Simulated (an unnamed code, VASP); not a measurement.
MgCAs2: results and run times by method

The system is a crystal of composition MgCAs2. A run at the HSE06 level (4 atoms, 6×6×2 k mesh) needed 13 min in VASP, with 1 MPI rank on an Intel Xeon 6975P-C (Granite Rapids).

Cell: 4 atoms, space group P-4m2, edges of 3.051, 3.051 and 7.832 Å, angles of 90°, 18.23 Å³ per atom. Single points with forces and stress, run with VASP 6.6.1. Settings: no spin polarisation.

Method  Basis                    k mesh  Gap (eV)  Pressure (GPa)  Largest force (eV/Å)  Wall time  Hardware                                         Notes
PBE     PAW (As, C, Mg), 520 eV  6×6×2   none      2.8             0.364                 24 s       1 MPI rank, AMD EPYC 7R13 (Zen 3)
r²SCAN  PAW (As, C, Mg), 660 eV  6×6×2   none      0.5             0.050                 91 s       1 MPI rank, Intel Xeon                           also fields on a grid
HF      PAW (As, C, Mg), 520 eV  4×4×2   none      −1.7            1.187                 7.4 min    1 MPI rank, Intel Xeon
HSE06   PAW (As, C, Mg), 520 eV  6×6×2   none      −0.3            0.166                 13 min     1 MPI rank, Intel Xeon 6975P-C (Granite Rapids)

No ratio to PBE is drawn for r²SCAN or HSE06, since the runs differ in hardware and settings. The times of r²SCAN, HF and HSE06 include a first step with PBE, which took 23 s, 9.0 s and 8.7 s.

Starting cell: 4 atoms, space group P-4m2, edges of 3.030, 3.030 and 7.935 Å, angles of 90°, 18.21 Å³ per atom. Relaxation of cell and atoms, run with the unnamed code. Settings: plane waves to 500 eV with PAW; an 8×8×4 k mesh; no spin polarisation; r²SCAN+rVV10. Result: relaxed volume 17.89 Å³/atom, no gap.

Each step of the HSE06 run was launched with:
    mpirun -np 1 vasp_std > vasp.out

Each time is the wall time of a single run on a shared host, where other jobs can slow it. The unnamed code was a development build of December 2026. The 4×4×2 mesh is coarse, and a denser one would cost more. The results hold for the settings shown, and need not be converged.
